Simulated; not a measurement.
# What PBE and CCSD(T) cost for CH3Cl3FNW

CH3Cl3FNW has 10 atoms, and is taken here with a charge of +1 and with spin multiplicity 2. A run at the CCSD(T)/def2-TZVPP level (317 basis functions) needed 3.6 min, on one NVIDIA H100 GPU and 2 threads of an AMD EPYC 7R13 (Zen 3). Every run below took under five minutes.

Neighbour distances include: W–Cl 2.30 Å, W–F 1.87 Å, W–N 1.70 Å, C–N 1.41 Å. Single points, run with an electronic-structure code. Settings: unrestricted; core potential. Each one ran with one NVIDIA H100 GPU and 2 threads of an AMD EPYC 7R13 (Zen 3).

| Method | Basis | Energy (hartree) | Correlation energy (hartree) | Wall time | Notes |
| --- | --- | --- | --- | --- | --- |
| PBE-D4 | def2-TZVPP (317 functions) | −1641.50826 | – | 47 s |  |
| r²SCAN-D4 | def2-TZVPP (317 functions) | −1642.07330 | – | 25 s |  |
| B3LYP-D4 | def2-TZVPP (317 functions) | −1642.28001 | – | 35 s |  |
| PBE0-D4 | def2-TZVPP (317 functions) | −1641.52951 | – | 28 s |  |
| ωB97M-V | def2-TZVPP (317 functions) | −1641.94568 | – | 32 s |  |
| B2PLYP | def2-TZVPP (317 functions) | −1641.55472 | – | 28 s | 18 frozen orbitals |
| MP2 | def2-QZVPP (552 functions) | −1640.20211 | −1.81865 | 42 s | 18 frozen orbitals |
| CCSD(T) | def2-TZVPP (317 functions) | −1640.11466 | −1.78068 | 3.6 min | 18 frozen orbitals |

No ratio to PBE-D4/def2-TZVPP is drawn for the higher levels, because of different settings or searches for a lower state. ⟨S²⟩ of the unrestricted determinant reaches 1.10, against 0.75 for a pure spin state. The T1 diagnostic reaches 0.048, so coupled cluster is less dependable here than usual.

The CCSD(T)/def2-TZVPP run was launched with `dft run in.yaml --threads 2 --pin off --events-out ev --progress --plain --max-ram 32768MiB --backend cuda --devices 0, --max-vram 18GiB`.

Each time is the wall time of a single run on a shared host, where other jobs can slow it. Other jobs may have used the GPU too. The program was a development build of December 2026, and later builds may differ in speed. Unless noted, its times include a search for a lower state from other starts. The results hold for the settings shown, and need not be converged.
